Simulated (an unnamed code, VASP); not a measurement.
# Timings for Ti23SnO48: HSE06 and more

The system is a periodic cell of composition Ti23SnO48. A run at the HSE06 level (72 atoms, 1×1×1 k mesh) took 8.8 min in VASP, on one NVIDIA H100 GPU and 1 MPI rank on an Intel Xeon Platinum 8481C (Sapphire Rapids).

Cell: 72 atoms, edges of 9.204, 9.204 and 8.852 Å, angles of 90°, 10.42 Å³ per atom. Single points with forces and stress, computed with VASP 6.6.1. Settings: plane waves to 520 eV with PAW (O, Sn_d, Ti_sv); a 1×1×1 k mesh; no spin polarisation.

| Method | Gap (eV) | Pressure (GPa) | Largest force (eV/Å) | Wall time | Hardware | Notes |
| --- | --- | --- | --- | --- | --- | --- |
| r²SCAN | 2.25 | 3.2 | 0.232 | 57 min | 1 MPI rank, Intel Xeon Platinum 8259CL (Cascade Lake) |  |
| HSE06 | 3.40 | −0.4 | 0.220 | 8.8 min | 1 × NVIDIA H100 + 1 MPI rank, Intel Xeon Platinum 8481C (Sapphire Rapids) | PRECFOCK = Fast |

No ratio is drawn from the two times, since the runs differ in hardware. The times of r²SCAN and HSE06 include a first step with PBE, which took 15 min and 55 s.

Starting cell: 72 atoms, space group P1, edges of 9.204, 9.204 and 8.866 Å, angles of 90°, 10.43 Å³ per atom. Relaxation of the atoms and part of the cell, run with the unnamed code. Further output: populations. Settings: plane waves to 420 eV with PAW; a 1×1×1 shifted k mesh; no spin polarisation; symmetry off; PBEsol. Result: relaxed volume 10.42 Å³/atom, gap 2.17 eV.

Each step of the HSE06 run was launched with `mpirun -np 1 vasp_gam > vasp.out`.

Times are wall-clock times, each measured once on a host shared with other jobs, which makes it rough. Other jobs may have used the GPU too. The unnamed code was a development build of December 2026. Gaps are read on the k mesh, which can miss the band edges. The 1×1×1 mesh is coarse, and a denser one would cost more. Results belong to these settings; their convergence is not shown here.
